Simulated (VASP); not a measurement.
# What PBE and PBE0 cost for CN2S

The system is a crystal of composition CN2S. A run at the PBE0 level (8 atoms, 4×4×1 k mesh) took 41 min in VASP, with 1 MPI rank on an Intel Xeon.

Cell: 8 atoms, space group P6_3/mmc, edges of 3.475, 3.475 and 10.155 Å, angles of 90°, 90° and 60°, 13.27 Å³ per atom. Single points with forces, stress and fields on a grid, run with VASP 6.6.1. Settings: no spin polarisation. Each run used 1 MPI rank on an Intel Xeon.
- PBE (plane waves to 600 eV with PAW (C, N, S); 11×11×4 mesh): 13 min; no gap, pressure −13.5 GPa, largest force 4.000 eV/Å
- PBE0 (plane waves to 520 eV with PAW (C, N, S); 4×4×1 mesh): 41 min; no gap, pressure −24.0 GPa, largest force 5.126 eV/Å

No cost ratio is given, since the runs differ in settings. The forces show that the atoms are well away from equilibrium. The time of PBE0 includes a first step with PBE, which took 26 s.

Each step of the PBE0 run was launched with `mpirun -np 1 vasp_std > vasp.out`.

Times are wall-clock times, each measured once on a shared host, where other jobs can slow it. The 4×4×1 mesh is coarse, and a denser one would cost more. The results hold for the settings shown, and need not be converged.
